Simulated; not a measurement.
# GePHO: results and run times by method

GePHO (SMILES [O]1[PH]#[Ge]1) has 4 atoms, and is taken here as neutral and with spin multiplicity 1. A run at the CCSD(T)/def2-TZVPP level (135 basis functions) finished in 32 s, on 1 thread of an Arm Neoverse V1. Every run below took under a minute.

Neighbour distances: Ge–P 2.32 Å, Ge–O 1.80 Å, P–O 1.75 Å, P–H 1.44 Å. Single points, run with an electronic-structure code. Each one ran with 1 thread of an Arm Neoverse V1.
- PBE0 (def2-TZVPD, 146 functions; also forces): 5.7 s; energy −2493.75210 hartree, HOMO–LUMO gap 3.83 eV, dipole 2.30 D
- CCSD(T) (def2-TZVPP, 135 functions; 15 frozen orbitals): 32 s; energy −2492.23494 hartree, correlation energy −0.65580 hartree

No cost ratio is given, since the runs differ in settings.

Another geometry was used too. Neighbour distances: Ge–P 2.27 Å, Ge–O 1.77 Å, P–O 1.73 Å, P–H 1.42 Å. Single point, computed with an electronic-structure code. Settings: def2-SVP (69 functions); no search from other starts. r²SCAN-D4 took 1.6 s on 1 thread of an Arm Neoverse V1. Result: energy −2493.67336 hartree.

The CCSD(T)/def2-TZVPP run was launched with `dft run input.yaml --threads 1 --pin off --max-ram 2610MiB --events-out events.jsonl --progress --plain --runs-dir runs`.

Each time is the wall time of a single run on a host shared with other jobs, which makes it rough. The program was a development build of December 2026, and later builds may differ in speed. Unless noted, its times include a search for a lower state from other starts. The results hold for the settings shown, and need not be converged.
